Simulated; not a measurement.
# Sr4: results and run times by method

Sr4 has 4 atoms, and is taken here as neutral and with spin multiplicity 3, which need not be its ground state. A run at the RPA@PBE/def2-TZVP level (132 basis functions) took 8.5 s, on 4 threads of an Arm Neoverse N1, building on an earlier run. Every run below took under five minutes.

Neighbour distances: Sr–Sr 3.92 to 4.37 Å. Single points, computed with an electronic-structure code. Settings: unrestricted; no search from other starts. Each one ran with 4 threads of an Arm Neoverse N1.

| Method | Basis | Energy (hartree) | Correlation energy (hartree) | Wall time | Notes |
| --- | --- | --- | --- | --- | --- |
| PBE | def2-TZVP (132 functions) | −122.78420 | – | 6.0 s | core potential; started from an earlier run |
| B97M-V | def2-TZVP (132 functions) | −122.85522 | – | 26 s | core potential; started from an earlier run |
| r²SCAN | def2-TZVP (132 functions) | −122.81433 | – | 39 s | core potential; started from an earlier run |
| HF | STO-3G (88 functions) | −12396.37987 | – | 8.0 s |  |
| PBE0 | def2-TZVP (132 functions) | −122.75245 | – | 7.5 s | core potential; started from an earlier run |
| ωB97M-V | def2-TZVP (132 functions) | −122.50039 | – | 94 s | core potential; started from an earlier run |
| ωB97X-V | def2-TZVP (132 functions) | −122.68621 | – | 79 s | core potential; started from an earlier run |
| PBE-QIDH | def2-TZVP (132 functions) | −122.53091 | – | 25 s | no frozen orbitals; core potential; started from an earlier run |
| RPA@PBE | def2-TZVP (132 functions) | −122.40409 | −1.07108 | 8.5 s | no frozen orbitals; core potential; started from an earlier run |

No ratio to PBE/def2-TZVP is drawn for the higher levels, because of a start from an earlier run.

The RPA@PBE/def2-TZVP run was launched with `dft run in.yaml --threads 4 --pin off --events-out ev --progress --plain --max-ram 3916MiB`.

Each time is the wall time of a single run on a host shared with other jobs, which makes it rough. The program was a development build of December 2026, and later builds may differ in speed. The results hold for the settings shown, and need not be converged.
